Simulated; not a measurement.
# CH4AlGaO at 2 levels of theory: results, times and hardware

CH4AlGaO has 8 atoms, and is taken here as neutral and with spin multiplicity 1. A run at the r²SCAN-D4/def2-SVP level (98 basis functions) finished in 1.7 s, on 2 threads of an Arm Neoverse V2. Every run below took under ten seconds.

Neighbour distances include: Ga–O 2.34 Å, Ga–C 2.15 Å, Al–O 1.65 Å, C–O 1.50 Å. Single points, computed with an electronic-structure code. Each run used 2 threads of an Arm Neoverse V2.

| Method | Basis | Energy (hartree) | Wall time | Notes |
| --- | --- | --- | --- | --- |
| r²SCAN-D4 | def2-SVP (98 functions) | −2282.49462 | 1.7 s | no search from other starts |
| HF | STO-3G (41 functions) | −2253.40450 | 0.62 s |  |

No ratio is drawn from the two times, since the runs differ in settings.

The r²SCAN-D4/def2-SVP run was launched with `dft run input.yaml --threads 2 --pin off --max-ram 4350MiB --events-out events.jsonl --progress --plain --runs-dir runs`.

Times are wall-clock times, each measured once on a host shared with other jobs, which makes it rough. The program was a development build of December 2026, and later builds may differ in speed. Unless noted, its times include a search for a lower state from other starts. The results hold for the settings shown, and need not be converged.
